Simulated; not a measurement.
# The cost of calculations on CH5FSi2

CH5FSi2 (SMILES C[SiH2][Si]F) has 9 atoms, and is taken here as neutral and with spin multiplicity 1. A run at the r²SCAN-D4/def2-SVP level (89 basis functions) took 2.0 s, on 1 thread of an Intel Xeon Platinum 8488C (Sapphire Rapids). Every run below took under ten seconds.

Neighbour distances include: Si–Si 2.29 Å, Si–F 1.65 Å, Si–C 1.91 Å, Si–H 1.48 Å. Single points, run with an electronic-structure code. Hardware for each run: 1 thread of an Intel Xeon Platinum 8488C (Sapphire Rapids).
- r²SCAN-D4 (def2-SVP, 89 functions; no search from other starts): 2.0 s; energy −719.51665 hartree
- HF (STO-3G, 33 functions): 0.36 s; energy −709.53747 hartree

No cost ratio is given, since the runs differ in settings.

The r²SCAN-D4/def2-SVP run was launched with `dft run input.yaml --threads 1 --pin off --max-ram 2610MiB --events-out events.jsonl --progress --plain --runs-dir runs`.

Each time is the wall time of a single run on a shared host, where other jobs can slow it. The times of the program are those of a development build of December 2026. Unless noted, its times include a search for a lower state from other starts. Results belong to these settings; their convergence is not shown here.
